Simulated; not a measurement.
# LiBa8Zr8O24: results and run times by method

The system is a supercell of composition LiBa8Zr8O24 with a charge of +1 per cell. A run at the HSE06 level (41 atoms, 1×1×1 shifted k mesh) needed 7.8 s, on one NVIDIA GB200 GPU and 8 threads of an Arm Neoverse V2. Every run below took under ten seconds.

Cell: 41 atoms, edges of 8.362 Å, angles of 90°, 14.26 Å³ per atom. Single point with forces, populations and analysis of states, run with an electronic-structure code. Settings: plane waves to 420 eV with PAW; a 1×1×1 shifted k mesh; no spin polarisation; symmetry off. HSE06 took 7.8 s on one NVIDIA GB200 GPU and 8 threads of an Arm Neoverse V2. Result: gap 5.59 eV, largest force 0.122 eV/Å.

Starting cell: 41 atoms, edges of 8.362 Å, angles of 90°, 14.26 Å³ per atom. Its atoms' positions may differ from those above. Relaxation of the atoms, run with an electronic-structure code. Further output: populations. Settings: plane waves to 420 eV with PAW; a 1×1×1 shifted k mesh; no spin polarisation; symmetry off. PBEsol took 3.7 s on one NVIDIA GB200 GPU and 8 threads of an Arm Neoverse V2. Result: gap 3.97 eV.

The HSE06 run was launched with `dft run in.yaml --threads 8 --pin off --max-ram 118750MiB --runs-dir r --events-out ev --progress --plain --backend cuda --devices 0, --max-vram 170GiB`.

Each time is the wall time of a single run on a shared host, where other jobs can slow it. Other jobs may have used the GPU too. The times of the program are those of a development build of December 2026. Gaps lie between the cell's highest filled and lowest empty level on the k mesh. The 1×1×1 mesh is coarse, and a denser one would cost more. The results hold for the settings shown, and need not be converged.
